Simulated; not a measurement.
# The cost of calculations on Be8O7

Be8O7 has 15 atoms, and is taken here as neutral and with spin multiplicity 5, which need not be its ground state. A run at the B2PLYP/def2-TZVP level (369 basis functions) needed 67 s, on 4 threads of an Arm Neoverse V1, building on an earlier run. Every run below took under five minutes.

Neighbour distances: Be–O 1.44 to 1.77 Å, Be–Be 2.11 to 2.34 Å. Single points, computed with an electronic-structure code. Settings: unrestricted; no search from other starts. Each run used 4 threads of an Arm Neoverse V1.

| Method | Basis | Energy (hartree) | Wall time | Notes |
| --- | --- | --- | --- | --- |
| PBE-D4 | def2-TZVP (369 functions) | −644.64854 | 19 s | started from an earlier run |
| r²SCAN-D4 | def2-TZVP (369 functions) | −645.12790 | 39 s | started from an earlier run |
| HF | STO-3G (75 functions) | −633.36330 | 2.2 s |  |
| PBE0-D4 | def2-TZVP (369 functions) | −644.66982 | 42 s | started from an earlier run |
| r²SCAN0-D4 | def2-TZVP (369 functions) | −645.03995 | 2.6 min | started from an earlier run |
| B2PLYP | def2-TZVP (369 functions) | −645.01732 | 67 s | 7 frozen orbitals; started from an earlier run |

No ratio to PBE-D4/def2-TZVP is drawn for the higher levels, because of a start from an earlier run.

The B2PLYP/def2-TZVP run was launched with `dft run in.yaml --threads 4 --pin off --events-out ev --progress --plain --max-ram 6963MiB`.

Each time is the wall time of a single run on a host shared with other jobs, which makes it rough. The times of the program are those of a development build of December 2026. Results belong to these settings; their convergence is not shown here.
